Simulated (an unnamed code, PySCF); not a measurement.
# Timings for C4H3FO: LDA, CCSD(T) and more

C4H3FO (SMILES Fc1ccco1) has 9 atoms, and is taken here as neutral and with spin multiplicity 1. A run at the CCSD(T)/def2-TZVPP level (228 basis functions) finished in 3.3 min in the unnamed code, on 4 threads of an Arm Neoverse N1.

Neighbour distances: C–F 1.31 Å, C–O 1.33 to 1.37 Å, C–C 1.35 to 1.43 Å, C–H 1.08 Å. Single points, computed with the unnamed code. Each run used 4 threads of an Arm Neoverse N1.

| Method | Basis | Energy (hartree) | Correlation energy (hartree) | HOMO–LUMO gap (eV) | Dipole (D) | Wall time | Notes |
| --- | --- | --- | --- | --- | --- | --- | --- |
| LDA | def2-TZVPP (228 functions) | −326.82715 | – | 4.87 | – | 1.6 s |  |
| revPBE-D4 | def2-TZVPP (228 functions) | −329.31953 | – | 4.91 | – | 2.6 s |  |
| B97M-V | def2-TZVPP (228 functions) | −329.34054 | – | 5.31 | – | 11 s |  |
| r²SCAN-D4 | def2-TZVPP (228 functions) | −329.22841 | – | 5.26 | 1.47 | 6.5 s | also forces |
| HSE06-D4 | def2-TZVPP (228 functions) | −329.02555 | – | 6.18 | – | 4.0 s |  |
| LC-ωPBE | def2-TZVPP (228 functions) | −329.18163 | – | 11.91 | – | 3.3 s |  |
| PBE0-D4 | def2-TZVPP (228 functions) | −329.04155 | – | 6.97 | – | 3.4 s |  |
| B2PLYP | def2-TZVPP (228 functions) | −329.15628 | – | – | – | 7.5 s | 6 frozen orbitals |
| MP2 | def2-QZVPP (432 functions) | −328.80692 | −1.18335 | – | – | 30 s | 6 frozen orbitals |
| RPA@PBE | def2-TZVPP (228 functions) | −329.23537 | −1.68771 | – | – | 7.5 s | 6 frozen orbitals |
| CCSD(T) | def2-TZVPP (228 functions) | −328.77250 | −1.16309 | – | – | 3.3 min | 6 frozen orbitals |

With matching settings and hardware, B2PLYP/def2-TZVPP took about 4.8 times as long as LDA/def2-TZVPP, RPA@PBE/def2-TZVPP about 4.8 times and CCSD(T)/def2-TZVPP about 130 times. No ratio to LDA/def2-TZVPP is drawn for r²SCAN-D4/def2-TZVPP or MP2/def2-QZVPP, since the runs differ in settings.

Another geometry was used too. Neighbour distances: C–F 1.30 Å, C–O 1.33 to 1.36 Å, C–C 1.36 to 1.44 Å, C–H 1.09 Å. NMR calculations, computed with PySCF 2.14.0 (with in-house routines). Settings: density fitting. Hardware for each run: 1 thread of an Arm Neoverse V2.

| Method | Basis | Mean C shielding (ppm) | Mean H shielding (ppm) | HOMO–LUMO gap (eV) | Notes |
| --- | --- | --- | --- | --- | --- |
| KT2 | pcSseg-2 (258 functions) | 61.9 | 24.96 | 4.85 |  |
| PBE0 | pcSseg-1 (117 functions) | 58.6 | 24.99 | 7.02 | also field gradients |

The CCSD(T)/def2-TZVPP run was launched with `dft run in.yaml --threads 4 --pin off --events-out ev --progress --plain --max-ram 10444MiB`.

Times are wall-clock times, each measured once on a shared host, where other jobs can slow it. The times of the unnamed code are those of a development build of December 2026. Unless noted, its times include a search for a lower state from other starts. Results belong to these settings; their convergence is not shown here.
